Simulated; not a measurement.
# Timings for C2H6Cu2: PBE, PBE0 and more

C2H6Cu2 has 10 atoms, and is taken here with a charge of +1 and with spin multiplicity 2. A run at the PBE0-D4/def2-TZVP level (188 basis functions) took 8.0 s, on 4 threads of an Arm Neoverse V2, building on an earlier run.

Neighbour distances: Cu–Cu 2.23 Å, Cu–C 1.99 to 2.43 Å, Cu–H 1.96 Å, C–H 1.10 to 1.13 Å. Single points, computed with an electronic-structure code. Settings: def2-TZVP (188 functions); unrestricted; no search from other starts; started from an earlier run. Hardware for each run: 4 threads of an Arm Neoverse V2.

| Method | Energy (hartree) | Wall time |
| --- | --- | --- |
| PBE-D4 | −3360.02135 | 3.9 s |
| r²SCAN-D4 | −3360.54237 | 10 s |
| PBE0-D4 | −3360.01919 | 8.0 s |

No ratio to PBE-D4 is drawn for r²SCAN-D4 or PBE0-D4, because of a start from an earlier run.

The PBE0-D4 run was launched with `dft run in.yaml --threads 4 --pin off --events-out ev --progress --plain --max-ram 3916MiB`.

Times are wall-clock times, each measured once on a host shared with other jobs, which makes it rough. The times of the program are those of a development build of December 2026. Results belong to these settings; their convergence is not shown here.
